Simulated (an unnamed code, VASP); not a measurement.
# How long does r²SCAN take for Ca2PdS3?

The system is a crystal of composition Ca2PdS3. A relaxation of cell and atoms at the r²SCAN+rVV10 level (6 atoms, 6×6×4 k mesh) needed 57 min in VASP, with 1 MPI rank on an Intel Xeon.

Starting cell: 6 atoms, space group P-4m2, edges of 3.728, 3.728 and 8.502 Å, angles of 90°, 19.69 Å³ per atom. Relaxation of cell and atoms, run with VASP 6.6.1. Settings: plane waves to 550 eV with PAW (Ca_sv, Pd, S); a 6×6×4 k mesh; no spin polarisation. r²SCAN+rVV10 took 57 min with 1 MPI rank on an Intel Xeon. Result: relaxed volume 20.42 Å³/atom, no gap.

The time of r²SCAN+rVV10 includes a first relaxation with PBE, which took 13 min.

Starting cell: 6 atoms, space group P-4m2, edges of 4.250, 4.250 and 9.323 Å, angles of 90°, 28.06 Å³ per atom. Relaxation of cell and atoms, run with the unnamed code. Settings: plane waves to 420 eV with PAW; a 6×6×2 k mesh; no spin polarisation; PBEsol. Result: relaxed volume 19.69 Å³/atom, no gap.

Each step of the r²SCAN+rVV10 run was launched with `mpirun -np 1 vasp_std > vasp.out`.

Each time is the wall time of a single run on a shared host, where other jobs can slow it. Results belong to these settings; their convergence is not shown here.
